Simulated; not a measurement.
# How long does RPA@PBE take for C26H18?

C26H18 (SMILES CC(C)(C)C#CC#CC#CC#CC#CC#CC#CC#CC#CC(C)(C)C) has 44 atoms, and is taken here as neutral and with spin multiplicity 1. A run at the RPA@PBE/def2-SVP level (454 basis functions) needed 10 s, on one NVIDIA H100 GPU and 2 threads of an AMD EPYC 7R13 (Zen 3), building on an earlier run.

Neighbour distances: C–C 1.24 to 1.55 Å, C–H 1.11 Å. Single points, run with an electronic-structure code. Settings: no search from other starts. Hardware for each run: one NVIDIA H100 GPU and 2 threads of an AMD EPYC 7R13 (Zen 3).

| Method | Basis | Energy (hartree) | Correlation energy (hartree) | HOMO–LUMO gap (eV) | Wall time | Notes |
| --- | --- | --- | --- | --- | --- | --- |
| LDA | def2-TZVP (914 functions) | −992.26220 | – | 1.44 | 9.5 s | density fitting; started from an earlier run |
| BLYP-D4 | def2-TZVP (914 functions) | −1001.23284 | – | 1.46 | 9.0 s | density fitting; started from an earlier run |
| r²SCAN-D4 | def2-TZVP (914 functions) | −1000.91665 | – | 1.58 | 9.0 s | density fitting; started from an earlier run |
| HF | 6-31G (270 functions) | −994.16605 | – | 7.30 | 11 s |  |
| B3LYP-D4 | 6-31G (270 functions) | −1000.98518 | – | 2.46 | 7.5 s |  |
| PBE0-D4 | def2-TZVP (914 functions) | −1000.26901 | – | 2.62 | 11 s | density fitting; started from an earlier run; also forces |
| ωB97X-V | def2-TZVP (914 functions) | −1001.10141 | – | 5.95 | 14 s | density fitting; started from an earlier run |
| MP2 | def2-SVP (454 functions) | −997.21046 | −3.45561 | – | 8.0 s | 26 frozen orbitals; started from an earlier run |
| RPA@PBE | def2-SVP (454 functions) | −998.81918 | −5.28105 | – | 10 s | 26 frozen orbitals; started from an earlier run |

No ratio to LDA/def2-TZVP is drawn for the higher levels, because of different settings or a start from an earlier run.

The RPA@PBE/def2-SVP run was launched with `dft run in.yaml --threads 2 --pin off --events-out ev --progress --plain --max-ram 32768MiB --backend cuda --devices 0, --max-vram 18GiB`.

Times are wall-clock times, each measured once on a host shared with other jobs, which makes it rough. Other jobs may have used the GPU too. The times of the program are those of a development build of December 2026. The results hold for the settings shown, and need not be converged.
